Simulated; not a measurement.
How long does CCSD(T) take for LiBSiHF?

LiBSiHF has 5 atoms, and is taken here as neutral and with spin multiplicity 1. A run at the CCSD(T)/def2-TZVPP level (137 basis functions) needed 41 s, on 1 thread of an AMD EPYC (Zen 3). Every run below took under a minute.

Neighbour distances include: B–Si 1.83 Å, Li–Si 2.47 Å, B–F 1.32 Å, Li–B 2.53 Å. Single points, computed with an electronic-structure code. Each run used 1 thread of an AMD EPYC (Zen 3).

Method   Basis                       Energy (hartree)  Correlation energy (hartree)  HOMO–LUMO gap (eV)  Dipole (D)  Wall time  Notes
PBE0     def2-TZVPD (146 functions)  −422.09249        –                             3.89                6.15        9.9 s      also forces
CCSD(T)  def2-TZVPP (137 functions)  −421.68043        −0.55505                      –                   –           41 s       7 frozen orbitals

No ratio is drawn from the two times, since the runs differ in settings.

The CCSD(T)/def2-TZVPP run was launched with:
    dft run input.yaml --threads 1 --pin off --max-ram 2610MiB --events-out events.jsonl --progress --plain --runs-dir runs

Each time is the wall time of a single run on a host shared with other jobs, which makes it rough. The times of the program are those of a development build of December 2026. Unless noted, its times include a search for a lower state from other starts. The results hold for the settings shown, and need not be converged.
